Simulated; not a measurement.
# C4H8BBr at 3 levels of theory: results, times and hardware

C4H8BBr (SMILES BC1CC(Br)C1) has 14 atoms, and is taken here as neutral and with spin multiplicity 1. A run at the CCSD(T)/def2-SVP level (142 basis functions) needed 75 s, on 2 threads of an Intel Xeon at 2.5 GHz (Skylake/Cascade Lake). Every run below took under five minutes.

Neighbour distances include: C–Br 1.97 Å, C–C 1.54 to 1.56 Å, B–C 1.56 Å, C–H 1.10 to 1.11 Å. Single points, computed with an electronic-structure code. Hardware for each run: 2 threads of an Intel Xeon at 2.5 GHz (Skylake/Cascade Lake).
- MP2 (def2-TZVPP, 315 functions; 14 frozen orbitals): 31 s; energy −2754.29565 hartree, correlation energy −1.05160 hartree
- CCSD(T) (def2-SVP, 142 functions; 14 frozen orbitals): 75 s; energy −2753.68770 hartree, correlation energy −0.95514 hartree

No cost ratio is given, since the runs differ in settings.

Another geometry was used too. Neighbour distances include: C–Br 1.96 Å, C–C 1.53 to 1.55 Å, B–C 1.57 Å, C–H 1.09 to 1.10 Å. Single point, run with an electronic-structure code. Settings: def2-SVP (142 functions); no search from other starts. r²SCAN-D4 took 5.7 s on 2 threads of an Intel Xeon at 2.5 GHz (Skylake/Cascade Lake). Result: energy −2755.62044 hartree, HOMO–LUMO gap 4.44 eV.

The CCSD(T)/def2-SVP run was launched with `dft run input.yaml --threads 2 --pin off --max-ram 5220MiB --events-out events.jsonl --progress --plain --runs-dir runs`.

Each time is the wall time of a single run on a host shared with other jobs, which makes it rough. The program was a development build of December 2026, and later builds may differ in speed. Unless noted, its times include a search for a lower state from other starts. The results hold for the settings shown, and need not be converged.
